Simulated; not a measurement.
# What LDA and CCSD(T) cost for C2H7FSeSi

C2H7FSeSi (SMILES C[Si](C)(F)[SeH]) has 12 atoms, and is taken here as neutral and with spin multiplicity 1. A run at the CCSD(T)/def2-TZVPP level (281 basis functions) finished in 5.5 s, on one NVIDIA H100 GPU and 2 threads of an AMD EPYC 7R13 (Zen 3).

Neighbour distances include: Si–Se 2.29 Å, Si–F 1.60 Å, Si–C 1.85 Å, Se–H 1.47 Å. Single points, computed with an electronic-structure code. Each run used one NVIDIA H100 GPU and 2 threads of an AMD EPYC 7R13 (Zen 3).

| Method | Basis | Energy (hartree) | Correlation energy (hartree) | HOMO–LUMO gap (eV) | Dipole (D) | Wall time | Notes |
| --- | --- | --- | --- | --- | --- | --- | --- |
| LDA | def2-TZVPP (281 functions) | −2865.54133 | – | 4.94 | – | 1.8 s |  |
| BLYP-D4 | def2-TZVPP (281 functions) | −2871.51991 | – | 4.86 | – | 1.7 s |  |
| B97M-V | def2-TZVPP (281 functions) | −2870.98621 | – | 5.51 | – | 2.6 s |  |
| r²SCAN-D4 | def2-TZVPP (281 functions) | −2871.40565 | – | 5.57 | 2.60 | 2.2 s | also forces |
| CAM-B3LYP-D4 | def2-TZVPP (281 functions) | −2871.59834 | – | 9.25 | – | 4.3 s |  |
| HSE06-D4 | def2-TZVPP (281 functions) | −2870.92345 | – | 6.23 | – | 2.2 s |  |
| PBE0-D4 | def2-TZVPP (281 functions) | −2870.93686 | – | 7.00 | – | 3.3 s |  |
| PBE-QIDH | def2-TZVPP (281 functions) | −2870.50830 | – | – | – | 2.9 s | 17 frozen orbitals |
| MP2 | def2-QZVPP (540 functions) | −2869.67097 | −1.36148 | – | – | 4.8 s | 17 frozen orbitals |
| RPA@PBE | def2-TZVPP (281 functions) | −2869.78845 | −1.60835 | – | – | 6.0 s | 17 frozen orbitals |
| CCSD(T) | def2-TZVPP (281 functions) | −2869.32398 | −1.07958 | – | – | 5.5 s | 17 frozen orbitals |

No ratio to LDA/def2-TZVPP is drawn for the higher levels, because of different settings or a GPU on a shared host.

The CCSD(T)/def2-TZVPP run was launched with `dft run in.yaml --threads 2 --pin off --events-out ev --progress --plain --max-ram 32768MiB --backend cuda --devices 0, --max-vram 18GiB`.

Each time is the wall time of a single run on a host shared with other jobs, which makes it rough. Other jobs may have used the GPU too. The program was a development build of December 2026, and later builds may differ in speed. Unless noted, its times include a search for a lower state from other starts. Results belong to these settings; their convergence is not shown here.
